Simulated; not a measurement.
# CH2AlO at 3 levels of theory: results, times and hardware

CH2AlO (SMILES [CH2]1[O][Al]1) has 5 atoms, and is taken here as neutral and with spin multiplicity 2. A geometry optimisation at the PBE0-D4/def2-TZVP level (111 basis functions) needed 24 s, on 2 threads of an Arm Neoverse V1. Every run below took under a minute.

Neighbour distances: Al–O 1.71 Å, Al–C 2.01 Å, C–O 1.43 Å, C–H 1.09 Å. Single points, computed with an electronic-structure code. Settings: unrestricted. Each one ran with 1 thread of an Arm Neoverse V1.

| Method | Basis | Energy (hartree) | Wall time | Notes |
| --- | --- | --- | --- | --- |
| r²SCAN-D4 | def2-SVP (56 functions) | −356.64796 | 2.5 s | no search from other starts |
| HF | STO-3G (21 functions) | −351.34253 | 0.18 s |  |

No ratio is drawn from the two times, since the runs differ in settings.

Neighbour distances at the start: Al–O 1.82 Å, Al–C 2.45 Å, C–O 1.35 Å, C–H 1.11 Å. Geometry optimisation, computed with an electronic-structure code. Settings: def2-TZVP (111 functions); unrestricted. PBE0-D4 took 24 s on 2 threads of an Arm Neoverse V1. Result: energy −356.73583 hartree, dipole 0.54 D.

The PBE0-D4/def2-TZVP run was launched with `dft run in.yaml --threads 2 --pin off --events-out ev --progress --plain --max-ram 4352MiB`.

Times are wall-clock times, each measured once on a shared host, where other jobs can slow it. The times of the program are those of a development build of December 2026. Unless noted, its times include a search for a lower state from other starts. The results hold for the settings shown, and need not be converged.
